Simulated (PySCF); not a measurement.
# C6H7NO at 2 levels of theory: results, times and hardware

C6H7NO (SMILES C#CC(=O)N(C)C=C) has 15 atoms, and is taken here as neutral and with spin multiplicity 1. An NMR calculation at the PBE0/6-311G** level (186 basis functions) finished in 16 s in PySCF, on 1 thread of an Intel Xeon 6975P-C (Granite Rapids).

Neighbour distances: C–O 1.21 Å, C–N 1.37 to 1.44 Å, C–C 1.20 to 1.45 Å, C–H 1.05 to 1.09 Å. NMR calculation, run with PySCF 2.14.0 (with in-house routines). Settings: 6-311G** (186 functions); density fitting. PBE0 took 16 s on 1 thread of an Intel Xeon 6975P-C (Granite Rapids). Result: mean C shielding 92.7 ppm, mean H shielding 27.80 ppm, HOMO–LUMO gap 5.43 eV.

Another geometry was used too. Neighbour distances: C–O 1.22 Å, C–N 1.37 to 1.45 Å, C–C 1.20 to 1.44 Å, C–H 1.05 to 1.09 Å. NMR calculation, run with PySCF 2.14.0 (with in-house routines). Settings: pcSseg-1 (171 functions); density fitting. CAM-B3LYP took 25 s on 1 thread of an Arm Neoverse V2. Result: mean C shielding 80.8 ppm, mean H shielding 27.54 ppm, HOMO–LUMO gap 8.03 eV.

Times are wall-clock times, each measured once on a shared host, where other jobs can slow it. Results belong to these settings; their convergence is not shown here.
